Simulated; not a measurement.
# CH2BOSi at 6 levels of theory: results, times and hardware

CH2BOSi (SMILES B=C=[Si]O) has 6 atoms, and is taken here as neutral and with spin multiplicity 2. A run at the CCSD(T)/def2-TZVPP level (163 basis functions) needed 2.5 min, on 2 threads of an Intel Xeon at 2.5 GHz. Every run below took under five minutes.

Neighbour distances include: Si–O 1.63 Å, Si–C 1.70 Å, B–C 1.36 Å, O–H 0.96 Å. Single points, computed with an electronic-structure code. Settings: def2-TZVPP (163 functions); unrestricted. Each one ran with 2 threads of an Intel Xeon at 2.5 GHz.

| Method | Energy (hartree) | Correlation energy (hartree) | Wall time | Notes |
| --- | --- | --- | --- | --- |
| PBE-D4 | −428.54255 | – | 7.0 s |  |
| r²SCAN-D4 | −428.75466 | – | 12 s |  |
| B3LYP-D4 | −428.88960 | – | 9.0 s |  |
| PBE0-D4 | −428.56878 | – | 9.1 s |  |
| ωB97M-V | −428.78652 | – | 23 s |  |
| CCSD(T) | −428.12023 | −0.62143 | 2.5 min | 8 frozen orbitals |

No ratio to PBE-D4 is drawn for the higher levels, because of different settings or searches for a lower state.

The CCSD(T) run was launched with `dft run in.yaml --threads 2 --pin off --events-out ev --progress --plain --max-ram 4352MiB`.

Each time is the wall time of a single run on a shared host, where other jobs can slow it. The program was a development build of December 2026, and later builds may differ in speed. Unless noted, its times include a search for a lower state from other starts. Results belong to these settings; their convergence is not shown here.
